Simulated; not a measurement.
# What PBE and RPA@PBE cost for InAs2

InAs2 has 3 atoms, and is taken here with a charge of −1 and with spin multiplicity 5, which need not be its ground state. A run at the RPA@PBE/def2-TZVPD level (164 basis functions) finished in 6.5 s, on 4 threads of an Arm Neoverse V1, building on an earlier run.

Neighbour distances: In–As 2.76 Å, As–As 2.37 Å. Single points, computed with an electronic-structure code. Settings: def2-TZVPD (164 functions); unrestricted; no search from other starts; core potential; started from an earlier run. Each one ran with 4 threads of an Arm Neoverse V1.

| Method | Energy (hartree) | Correlation energy (hartree) | Wall time | Notes |
| --- | --- | --- | --- | --- |
| LDA | −4655.02931 | – | 1.8 s |  |
| PBE-D4 | −4661.25066 | – | 3.3 s |  |
| r²SCAN-D4 | −4661.96577 | – | 9.5 s |  |
| HF | −4657.64574 | – | 4.7 s |  |
| B3LYP-D4 | −4662.06274 | – | 6.5 s |  |
| CAM-B3LYP-D4 | −4662.12202 | – | 7.5 s |  |
| PBE0-D4 | −4661.37257 | – | 6.5 s |  |
| MP2 | −4658.40191 | −0.75617 | 5.5 s | 22 frozen orbitals |
| RPA@PBE | −4658.68888 | −1.10241 | 6.5 s | 22 frozen orbitals |

No ratio to PBE-D4 is drawn for the higher levels, because of a start from an earlier run. The highest filled level lies above zero in at least one run, where the extra charge is then held only by the finite basis.

The RPA@PBE run was launched with `dft run in.yaml --threads 4 --pin off --events-out ev --progress --plain --max-ram 3916MiB`.

Each time is the wall time of a single run on a host shared with other jobs, which makes it rough. The program was a development build of December 2026, and later builds may differ in speed. Results belong to these settings; their convergence is not shown here.
